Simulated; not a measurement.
# Ge5H4: results and run times by method

Ge5H4 has 9 atoms, and is taken here with a charge of +2 and with spin multiplicity 1. A run at the HSE06-D3(BJ)-ATM/x2c-TZVPPall level (296 basis functions) finished in 27 s, on 4 threads of an Arm Neoverse V1. Every run below took under a minute.

Neighbour distances: Ge–Ge 2.47 to 2.82 Å, Ge–H 1.52 to 1.66 Å. Single point with forces, computed with an electronic-structure code. Settings: x2c-TZVPPall (296 functions). HSE06-D3(BJ)-ATM took 27 s on 4 threads of an Arm Neoverse V1. Result: energy −10494.45722 hartree.

Another geometry was used too. Neighbour distances: Ge–Ge 2.18 to 2.88 Å, Ge–H 1.41 to 1.53 Å. No bond of normal length joins Ge5H2, H and H, which come within 1.93 Å. The geometry need not be a minimum. Single point, run with an electronic-structure code. Settings: pcseg-2 (271 functions); no search from other starts. r²SCAN0-D4 took 21 s on 4 threads of an Arm Neoverse V1. Result: energy −10386.63126 hartree.

The HSE06-D3(BJ)-ATM/x2c-TZVPPall run was launched with `dft run in.yaml --threads 4 --pin off --events-out ev --progress --plain --max-ram 4787MiB`.

Times are wall-clock times, each measured once on a host shared with other jobs, which makes it rough. The program was a development build of December 2026, and later builds may differ in speed. Unless noted, its times include a search for a lower state from other starts. The results hold for the settings shown, and need not be converged.
